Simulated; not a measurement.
# What HF and r²SCAN cost for C4H7FOSe

C4H7FOSe (SMILES FC1COC[Se]C1) has 14 atoms, and is taken here as neutral and with spin multiplicity 1. A run at the r²SCAN-D4/def2-SVP level (151 basis functions) finished in 1.9 s, on 4 threads of an Arm Neoverse V2.

Neighbour distances include: C–Se 1.97 to 2.01 Å, C–F 1.38 Å, C–O 1.38 to 1.41 Å, C–C 1.52 to 1.54 Å. Single points, computed with an electronic-structure code. Each one ran with 4 threads of an Arm Neoverse V2.
- r²SCAN-D4 (def2-SVP, 151 functions; no search from other starts): 1.9 s; energy −2732.51224 hartree
- HF (STO-3G, 55 functions): 0.22 s; energy −2699.14779 hartree

No cost ratio is given, since the runs differ in settings.

The r²SCAN-D4/def2-SVP run was launched with `dft run input.yaml --threads 4 --pin off --max-ram 7830MiB --events-out events.jsonl --progress --plain --runs-dir runs`.

Each time is the wall time of a single run on a host shared with other jobs, which makes it rough. The program was a development build of December 2026, and later builds may differ in speed. Unless noted, its times include a search for a lower state from other starts. The results hold for the settings shown, and need not be converged.
